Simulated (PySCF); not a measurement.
What ωB97X-D and PBE0 cost for C6H9FO

C6H9FO (SMILES CCOC1CC1=CF) has 17 atoms, and is taken here as neutral and with spin multiplicity 1. An NMR calculation at the PBE0/pcSseg-1 level (181 basis functions) finished in 61 s in PySCF, on 1 thread of an Intel Xeon at 2.5 GHz.

Neighbour distances: C–F 1.35 Å, C–O 1.39 to 1.42 Å, C–C 1.31 to 1.52 Å, C–H 1.08 to 1.10 Å. NMR calculations, run with PySCF 2.14.0 (with in-house routines). Settings: density fitting.

Method   Basis                         Mean C shielding (ppm)  Mean H shielding (ppm)  HOMO–LUMO gap (eV)  Wall time  Hardware                                               Notes
PBE0     pcSseg-1 (181 functions)      116.4                   28.88                   7.45                61 s       1 thread, Intel Xeon at 2.5 GHz
ωB97X-D  ANO-RCC-VDZP (157 functions)  123.1                   29.07                   11.01               73 s       1 thread, Intel Xeon Platinum 8488C (Sapphire Rapids)  also field gradients

No ratio is drawn from the two times, since the runs differ in hardware and settings.

Each time is the wall time of a single run on a shared host, where other jobs can slow it. The results hold for the settings shown, and need not be converged.
